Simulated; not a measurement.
# Timings for CH4FISi: r²SCAN, CCSD(T) and more

CH4FISi (SMILES F[SiH2]CI) has 8 atoms, and is taken here as neutral and with spin multiplicity 1. A run at the CCSD(T)/def2-SVP level (92 basis functions) took 13 s, on 1 thread of an Arm Neoverse V2.

Neighbour distances include: C–I 2.19 Å, Si–F 1.63 Å, Si–C 1.88 Å, Si–H 1.48 Å. Single points, computed with an electronic-structure code. Settings: core potential. Each one ran with 1 thread of an Arm Neoverse V2.

| Method | Basis | Energy (hartree) | Correlation energy (hartree) | HOMO–LUMO gap (eV) | Dipole (D) | Wall time | Notes |
| --- | --- | --- | --- | --- | --- | --- | --- |
| PBE0 | def2-TZVPD (215 functions) | −727.43783 | – | 6.05 | 0.65 | 16 s | also forces |
| MP2 | def2-TZVPP (210 functions) | −726.41720 | −1.04616 | – | – | 9.0 s | 11 frozen orbitals |
| CCSD(T) | def2-SVP (92 functions) | −725.67401 | −0.59642 | – | – | 13 s | 11 frozen orbitals |

No ratio to PBE0/def2-TZVPD is drawn for MP2/def2-TZVPP or CCSD(T)/def2-SVP, since the runs differ in settings.

Another geometry was used too. Neighbour distances include: C–I 2.16 Å, Si–F 1.61 Å, Si–C 1.90 Å, Si–H 1.45 Å. Single point, run with an electronic-structure code. Settings: def2-SVP (92 functions); no search from other starts; core potential. r²SCAN-D4 took 2.5 s on 1 thread of an Arm Neoverse V2. Result: energy −727.42384 hartree.

The CCSD(T)/def2-SVP run was launched with `dft run input.yaml --threads 1 --pin off --max-ram 2610MiB --events-out events.jsonl --progress --plain --runs-dir runs`.

Times are wall-clock times, each measured once on a shared host, where other jobs can slow it. The program was a development build of December 2026, and later builds may differ in speed. Unless noted, its times include a search for a lower state from other starts. Results belong to these settings; their convergence is not shown here.
